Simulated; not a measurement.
# The cost of calculations on HF

The system is a crystal of composition HF. A relaxation of cell and atoms at the r²SCAN+rVV10 level (2 atoms, 12×12×12 k mesh) needed 38 s, on 2 threads of an Arm Neoverse V2.

Starting cell: 2 atoms, space group R3m, edges of 3.700 Å, angles of 36.7°, 8.09 Å³ per atom. Relaxation of cell and atoms, run with an electronic-structure code. Settings: plane waves to 500 eV with PAW; a 12×12×12 k mesh; no spin polarisation. r²SCAN+rVV10 took 38 s on 2 threads of an Arm Neoverse V2. Result: relaxed volume 6.39 Å³/atom, gap 7.46 eV.

Starting cell: 2 atoms, space group R3m, edges of 3.585 Å, angles of 39.9°, 8.53 Å³ per atom. Relaxation of cell and atoms, run with an electronic-structure code. Settings: plane waves to 420 eV with PAW; a 10×10×10 k mesh; no spin polarisation. PBEsol took 14 s on 2 threads of an Arm Neoverse V2. Result: relaxed volume 8.09 Å³/atom, gap 6.58 eV.

The r²SCAN+rVV10 run was launched with `dft run input.yaml --threads 2 --pin off --max-ram 2211MiB --backend cpu --events-out ev --progress --plain --runs-dir out`.

Times are wall-clock times, each measured once on a host shared with other jobs, which makes it rough. The times of the program are those of a development build of December 2026. Gaps are read on the k mesh, which can miss the band edges. Results belong to these settings; their convergence is not shown here.
